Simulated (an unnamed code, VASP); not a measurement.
# K2PtO6: results and run times by method

The system is a crystal of composition K2PtO6. A relaxation of cell and atoms at the r²SCAN+rVV10 level (9 atoms, 8×8×8 k mesh) needed 3.0 min in the unnamed code, on 4 threads of an Intel Xeon at 2.5 GHz (Skylake/Cascade Lake).

Starting cell: 9 atoms, space group Immm, edges of 6.873 Å, angles of 150.4°, 123.4° and 65.2°, 14.74 Å³ per atom. Relaxation of cell and atoms, run with the unnamed code. Settings: plane waves to 500 eV with PAW; an 8×8×8 k mesh; no spin polarisation. r²SCAN+rVV10 took 3.0 min on 4 threads of an Intel Xeon at 2.5 GHz (Skylake/Cascade Lake). Result: relaxed volume 14.60 Å³/atom, no gap.

The cell is the same as at the start above. Single point with forces, stress and fields on a grid, run with VASP 6.6.1. Settings: plane waves to 600 eV with PAW (K_sv, O, Pt); an 8×8×8 k mesh; no spin polarisation; PBEsol. Result: no gap, pressure 0.4 GPa, largest force 0.095 eV/Å.

The r²SCAN+rVV10 run was launched with `dft run input.yaml --threads 4 --pin off --max-ram 4608MiB --backend cpu --events-out ev --progress --plain --runs-dir out`.

Times are wall-clock times, each measured once on a shared host, where other jobs can slow it. The times of the unnamed code are those of a development build of December 2026. The results hold for the settings shown, and need not be converged.
